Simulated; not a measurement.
# The cost of calculations on C2H6OSSi

C2H6OSSi (SMILES CSC1O[SiH2]1) has 11 atoms, and is taken here as neutral and with spin multiplicity 1. A run at the CCSD(T)/def2-TZVPP level (261 basis functions) needed 2.5 min, on 4 threads of an Arm Neoverse V2. Every run below took under five minutes.

Neighbour distances include: C–S 1.76 to 1.80 Å, Si–O 1.66 Å, Si–C 1.81 Å, C–O 1.48 Å. Single points, computed with an electronic-structure code. Hardware for each run: 4 threads of an Arm Neoverse V2.

| Method | Basis | Energy (hartree) | Correlation energy (hartree) | HOMO–LUMO gap (eV) | Dipole (D) | Wall time | Notes |
| --- | --- | --- | --- | --- | --- | --- | --- |
| BLYP-D4 | def2-TZVPP (261 functions) | −842.75454 | – | 3.88 | – | 1.9 s |  |
| revPBE-D4 | def2-TZVPP (261 functions) | −842.64296 | – | 3.96 | – | 2.2 s |  |
| B97M-V | def2-TZVPP (261 functions) | −842.59765 | – | 4.40 | – | 10 s |  |
| r²SCAN-D4 | def2-TZVPP (261 functions) | −842.65828 | – | 4.44 | 0.90 | 5.5 s | also forces |
| HSE06-D4 | def2-TZVPP (261 functions) | −842.34057 | – | 5.18 | – | 3.3 s |  |
| PBE0-D4 | def2-TZVPP (261 functions) | −842.36306 | – | 5.95 | – | 3.3 s |  |
| r²SCAN0-D4 | def2-TZVPP (261 functions) | −842.62869 | – | 6.28 | – | 5.5 s |  |
| PBE-QIDH | def2-TZVPP (261 functions) | −842.16160 | – | – | – | 5.5 s | 13 frozen orbitals |
| MP2 | def2-QZVPP (491 functions) | −841.57827 | −0.94019 | – | – | 22 s | 13 frozen orbitals |
| RPA@PBE | def2-TZVPP (261 functions) | −841.99282 | −1.45003 | – | – | 6.0 s | 13 frozen orbitals |
| CCSD(T) | def2-TZVPP (261 functions) | −841.56968 | −0.95973 | – | – | 2.5 min | 13 frozen orbitals |

At the same numerical settings on the same kind of machine, PBE-QIDH/def2-TZVPP took about 2.8 times as long as BLYP-D4/def2-TZVPP, RPA@PBE/def2-TZVPP about 3.1 times and CCSD(T)/def2-TZVPP about 77 times. No ratio to BLYP-D4/def2-TZVPP is drawn for r²SCAN-D4/def2-TZVPP or MP2/def2-QZVPP, since the runs differ in settings.

The CCSD(T)/def2-TZVPP run was launched with `dft run in.yaml --threads 4 --pin off --events-out ev --progress --plain --max-ram 10444MiB`.

Times are wall-clock times, each measured once on a host shared with other jobs, which makes it rough. The times of the program are those of a development build of December 2026. Unless noted, its times include a search for a lower state from other starts. The results hold for the settings shown, and need not be converged.
